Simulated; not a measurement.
# The cost of calculations on In3As3

In3As3 has 6 atoms, and is taken here as neutral and with spin multiplicity 1. A run at the MP2/def2-TZVP level (294 basis functions) took 22 s, on 4 threads of an Arm Neoverse V2, building on an earlier run. Every run below took under a minute.

Neighbour distances: In–In 2.97 Å, In–As 2.80 to 2.97 Å, As–As 2.42 Å. Single points, computed with an electronic-structure code. Settings: def2-TZVP (294 functions); no search from other starts; core potential; started from an earlier run. Each run used 4 threads of an Arm Neoverse V2.
- PBE-D4 (also forces): 9.5 s; energy −7277.27643 hartree, HOMO–LUMO gap 1.37 eV, dipole 2.33 D
- B97M-V: 32 s; energy −7276.98300 hartree, HOMO–LUMO gap 1.58 eV
- r²SCAN-D4: 16 s; energy −7278.42719 hartree, HOMO–LUMO gap 1.52 eV
- HF: 24 s; energy −7270.35743 hartree, HOMO–LUMO gap 6.35 eV
- PBE0-D4: 20 s; energy −7277.43727 hartree, HOMO–LUMO gap 2.66 eV
- MP2 (39 frozen orbitals): 22 s; energy −7272.05040 hartree, correlation energy −1.69287 hartree

No ratio to PBE-D4 is drawn for the higher levels, since the runs differ in settings.

The MP2 run was launched with `dft run in.yaml --threads 4 --pin off --events-out ev --progress --plain --max-ram 4787MiB`.

Times are wall-clock times, each measured once on a host shared with other jobs, which makes it rough. The times of the program are those of a development build of December 2026. Results belong to these settings; their convergence is not shown here.
